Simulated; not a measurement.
# The cost of calculations on Si5H2

Si5H2 has 7 atoms, and is taken here with a charge of +1 and with spin multiplicity 2. A run at the PBE0-D4/def2-TZVP level (197 basis functions) took 15 s, on 4 threads of an Arm Neoverse V2, building on an earlier run. Every run below took under a minute.

Neighbour distances: Si–Si 2.33 Å, Si–H 1.48 Å. Single points, computed with an electronic-structure code. Settings: def2-TZVP (197 functions); unrestricted; no search from other starts; started from an earlier run. Each one ran with 4 threads of an Arm Neoverse V2.

| Method | Energy (hartree) | Wall time |
| --- | --- | --- |
| PBE-D4 | −1447.66281 | 8.5 s |
| r²SCAN-D4 | −1448.23977 | 25 s |
| PBE0-D4 | −1447.77738 | 15 s |

No ratio to PBE-D4 is drawn for r²SCAN-D4 or PBE0-D4, because of a start from an earlier run.

The PBE0-D4 run was launched with `dft run in.yaml --threads 4 --pin off --events-out ev --progress --plain --max-ram 3916MiB`.

Times are wall-clock times, each measured once on a host shared with other jobs, which makes it rough. The times of the program are those of a development build of December 2026. The results hold for the settings shown, and need not be converged.
